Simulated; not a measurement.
# What PBE and HSE06 cost for La16O23Cl

The system is a supercell of composition La16O23Cl. A run at the HSE06 level (40 atoms, 1×1×1 shifted k mesh) took 2.2 min, on 8 threads of an Intel Xeon 6975P-C (Granite Rapids), building on an earlier run. Every run below took under five minutes.

Cell: 40 atoms, edges of 7.881, 7.881 and 12.376 Å, angles of 90°, 90° and 120°, 16.64 Å³ per atom. Single points with forces, run with an electronic-structure code. Settings: a 1×1×1 shifted k mesh; spin-polarised; total moment held. Hardware for each run: 8 threads of an Intel Xeon 6975P-C (Granite Rapids).
- LDA (plane waves to 420 eV with PAW (an earlier set)): 8.5 s; gap 0.20 eV, largest force 0.248 eV/Å, net moment 1.00 μB
- PBE (plane waves to 550 eV with PAW (an earlier set)): 9.8 s; gap 0.38 eV, largest force 0.030 eV/Å, net moment 1.00 μB
- r²SCAN (plane waves to 500 eV with PAW (an earlier set)): 15 s; gap 0.47 eV, largest force 0.122 eV/Å, net moment 1.00 μB
- HSE06 (plane waves to 420 eV with PAW (an earlier set); started from an earlier run; also populations, field gradients and analysis of states): 2.2 min; gap 0.94 eV, largest force 0.342 eV/Å, net moment 1.00 μB

No ratio to PBE is drawn for r²SCAN or HSE06, since the runs differ in settings. The gap is 0.74 eV wider with HSE06 than with LDA. At one k point in this cell, the results of HSE06 may be off.

The HSE06 run was launched with `dft run input.yaml --threads 8 --pin off --max-ram 18841MiB --backend cpu --events-out ev --progress --plain --runs-dir out`.

Each time is the wall time of a single run on a shared host, where other jobs can slow it. The program was a development build of December 2026, and later builds may differ in speed. With spin, its times can include a search for a lower state. Gaps lie between the cell's highest filled and lowest empty level on the k mesh. The 1×1×1 mesh is coarse, and a denser one would cost more. Results belong to these settings; their convergence is not shown here.
